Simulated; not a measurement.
# The cost of calculations on YRhTe3

The system is a crystal of composition YRhTe3. A relaxation of cell and atoms at the r²SCAN+rVV10 level (5 atoms, 8×8×8 k mesh) took 4.1 min, on 2 threads of an Arm Neoverse V2.

Starting cell: 5 atoms, space group I4mm, edges of 8.216 Å, angles of 149.3°, 149.3° and 44°, 28.91 Å³ per atom. Relaxation of cell and atoms, computed with an electronic-structure code. Settings: plane waves to 500 eV with PAW; an 8×8×8 k mesh; no spin polarisation. r²SCAN+rVV10 took 4.1 min on 2 threads of an Arm Neoverse V2. Result: relaxed volume 29.38 Å³/atom, no gap.

Starting cell: 5 atoms, space group I4mm, edges of 6.900 Å, angles of 137.2°, 137.2° and 62.2°, 30.02 Å³ per atom. Relaxation of cell and atoms, computed with an electronic-structure code. Settings: plane waves to 420 eV with PAW; a 6×6×6 k mesh; no spin polarisation. PBEsol took 2.6 min on 2 threads of an Arm Neoverse V2. Result: relaxed volume 28.91 Å³/atom, no gap.

The r²SCAN+rVV10 run was launched with `dft run input.yaml --threads 2 --pin off --max-ram 2211MiB --backend cpu --events-out ev --progress --plain --runs-dir out`.

Times are wall-clock times, each measured once on a host shared with other jobs, which makes it rough. The program was a development build of December 2026, and later builds may differ in speed. The results hold for the settings shown, and need not be converged.
